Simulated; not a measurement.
C3H2FGa at 2 levels of theory: results, times and hardware

C3H2FGa (SMILES C#C[CH-][Ga+][F]) has 7 atoms, and is taken here as neutral and with spin multiplicity 1. A run at the r²SCAN-D4/def2-SVP level (98 basis functions) needed 2.0 s, on 2 threads of an Intel Xeon Platinum 8259CL (Cascade Lake). Every run below took under ten seconds.

Neighbour distances: Ga–F 1.79 Å, Ga–C 2.08 Å, C–C 1.21 to 1.39 Å, C–H 1.05 to 1.10 Å. Single points, run with an electronic-structure code. Hardware for each run: 2 threads of an Intel Xeon Platinum 8259CL (Cascade Lake).

Method     Basis                    Energy (hartree)  Wall time  Notes
r²SCAN-D4  def2-SVP (98 functions)  −2139.57122       2.0 s      no search from other starts
HF         STO-3G (40 functions)    −2112.05162       0.69 s

No ratio is drawn from the two times, since the runs differ in settings.

The r²SCAN-D4/def2-SVP run was launched with:
    dft run input.yaml --threads 2 --pin off --max-ram 4350MiB --events-out events.jsonl --progress --plain --runs-dir runs

Each time is the wall time of a single run on a shared host, where other jobs can slow it. The program was a development build of December 2026, and later builds may differ in speed. Unless noted, its times include a search for a lower state from other starts. The results hold for the settings shown, and need not be converged.
